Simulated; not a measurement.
The cost of calculations on GdTe

The system is a crystal of composition GdTe. A run at the r²SCAN level (2 atoms, 10×10×10 k mesh) finished in 1.8 min, on 2 threads of an Arm Neoverse N1. Every run below took under five minutes.

Cell: 2 atoms, space group F-43m, edges of 4.992 Å, angles of 60°, 43.97 Å³ per atom. Single points with forces, stress and populations, computed with an electronic-structure code. Settings: a 10×10×10 k mesh; spin-polarised. Each one ran with 2 threads of an Arm Neoverse N1.

Method  Basis        Gap (eV)  Pressure (GPa)  Net moment (μB)  Wall time  Notes
PBE     PAW, 420 eV  none      0.0             7.28             53 s
r²SCAN  PAW, 500 eV  none      −1.3            7.83             1.8 min    also fields on a grid

No cost ratio is given, since the runs differ in settings.

The r²SCAN run was launched with:
    dft run input.yaml --threads 2 --pin off --max-ram 2662MiB --backend cpu --events-out ev --progress --plain --runs-dir out

Each time is the wall time of a single run on a host shared with other jobs, which makes it rough. The times of the program are those of a development build of December 2026. With spin, its times can include a search for a lower state. The results hold for the settings shown, and need not be converged.
